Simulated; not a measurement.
# Timings for Ge2H6O7: PBE, HSE06 and more

Ge2H6O7 has 15 atoms, and is taken here with a charge of +1 and with spin multiplicity 2. A run at the HSE06-D4/def2-SVP level (192 basis functions) took 19 s, on 4 threads of an Arm Neoverse V1, building on an earlier run. Every run below took under a minute.

Neighbour distances: Ge–O 1.77 to 1.86 Å, O–O 1.47 to 1.48 Å, Ge–H 1.53 Å, O–H 0.98 to 1.00 Å. Single points, run with an electronic-structure code. Settings: def2-SVP (192 functions); unrestricted; no search from other starts. Each one ran with 4 threads of an Arm Neoverse V1.

| Method | Energy (hartree) | Wall time | Notes |
| --- | --- | --- | --- |
| PBE-D4 | −4681.70984 | 9.5 s | started from an earlier run |
| HSE06-D4 | −4681.72615 | 19 s | started from an earlier run |
| PBE0-D4 | −4681.74607 | 23 s |  |

No ratio to PBE-D4 is drawn for HSE06-D4 or PBE0-D4, because of different settings or a start from an earlier run.

The HSE06-D4 run was launched with `dft run in.yaml --threads 4 --pin off --events-out ev --progress --plain --max-ram 4787MiB`.

Each time is the wall time of a single run on a shared host, where other jobs can slow it. The times of the program are those of a development build of December 2026. Results belong to these settings; their convergence is not shown here.
